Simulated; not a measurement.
# Timings for Ni11: PBEsol and r²SCAN

The system is a slab of composition Ni11. A run at the r²SCAN level (11 atoms, 10×13×1 k mesh) took 27 min, on 2 threads of an Intel Xeon at 2.6 GHz (Ice Lake).

Starting cell: 11 atoms, edges of 2.448, 2.448 and 35.991 Å, angles of 90°, 90° and 60°. Relaxation of the atoms, run with an electronic-structure code. Further output: populations. Settings: plane waves to 420 eV with PAW (an earlier set); a 22×22×1 k mesh; spin-polarised. PBEsol took 23 min on 2 threads of an Intel Xeon at 2.3 GHz. Result: no gap, net moment 7.11 μB.

Another structure of this composition: 11 atoms, edges of 3.479, 2.460 and 28.300 Å, angles of 90°. Single point with forces and populations, run with an electronic-structure code. Settings: plane waves to 500 eV with PAW (an earlier set); a 10×13×1 k mesh; spin-polarised. r²SCAN took 27 min on 2 threads of an Intel Xeon at 2.6 GHz (Ice Lake). Result: no gap, largest force 0.705 eV/Å, net moment 8.25 μB.

The forces show that the atoms are well away from equilibrium.

The r²SCAN run was launched with `dft run input.yaml --threads 2 --pin off --max-ram 4096MiB --backend cpu --events-out ev --progress --plain --runs-dir out`.

Each time is the wall time of a single run on a host shared with other jobs, which makes it rough. The program was a development build of December 2026, and later builds may differ in speed. With spin, its times can include a search for a lower state. Some runs may not have reached the lowest state. The results hold for the settings shown, and need not be converged.
